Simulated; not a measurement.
# BSiH6OF at 2 levels of theory: results, times and hardware

BSiH6OF has 10 atoms, and is taken here as neutral and with spin multiplicity 1. A geometry optimisation at the PBE0-D4/def2-SVP level (90 basis functions) took 64 s, on 2 threads of an Intel Xeon Platinum 8259CL (Cascade Lake).

Neighbour distances at the start include: Si–O 1.69 Å, B–O 1.38 Å, Si–H 1.49 Å, F–H 0.93 Å. No bond of normal length joins BSiH5O and HF, which come within 2.21 Å. Geometry optimisation, computed with an electronic-structure code. Settings: def2-SVP (90 functions). PBE0-D4 took 64 s on 2 threads of an Intel Xeon Platinum 8259CL (Cascade Lake). Result: energy −492.48553 hartree, dipole 2.39 D.

Neighbour distances at the start include: Si–O 1.66 Å, B–O 1.38 Å, Si–H 1.47 to 1.48 Å, F–H 0.91 Å. No bond of normal length joins BSiH5O and HF, which come within 2.21 Å. Geometry optimisation, computed with an electronic-structure code. Settings: def2-SVP (90 functions). HF took 53 s on 1 thread of an Arm Neoverse V1. Result: energy −491.23233 hartree, dipole 3.11 D.

The PBE0-D4 run was launched with `dft run input.yaml --threads 2 --pin off --max-ram 3072MiB --backend cpu --events-out ev --progress --plain --runs-dir out`.

Each time is the wall time of a single run on a shared host, where other jobs can slow it. The times of the program are those of a development build of December 2026. Unless noted, its times include a search for a lower state from other starts. Results belong to these settings; their convergence is not shown here.
